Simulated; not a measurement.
# How long does B3LYP take for C3H3FMgO2?

C3H3FMgO2 has 10 atoms, and is taken here with a charge of +1 and with spin multiplicity 2. A run at the B3LYP/ANO-RCC-VTZP level (256 basis functions) needed 38 s, on 4 threads of an Arm Neoverse V2. Every run below took under a minute.

Neighbour distances include: Mg–F 1.76 Å, Mg–O 1.93 Å, C–O 1.26 Å, C–C 1.39 Å. Single points, computed with an electronic-structure code. Settings: unrestricted. Hardware for each run: 4 threads of an Arm Neoverse V2.
- B3LYP (ANO-RCC-VTZP, 256 functions): 38 s; energy −567.02635 hartree
- LC-ωPBE (aug-cc-pVDZ, 192 functions): 27 s; energy −566.02584 hartree

No cost ratio is given, since the runs differ in settings.

The B3LYP/ANO-RCC-VTZP run was launched with `dft run in.yaml --threads 4 --pin off --events-out ev --progress --plain --max-ram 11315MiB`.

Each time is the wall time of a single run on a host shared with other jobs, which makes it rough. The times of the program are those of a development build of December 2026. Unless noted, its times include a search for a lower state from other starts. The results hold for the settings shown, and need not be converged.
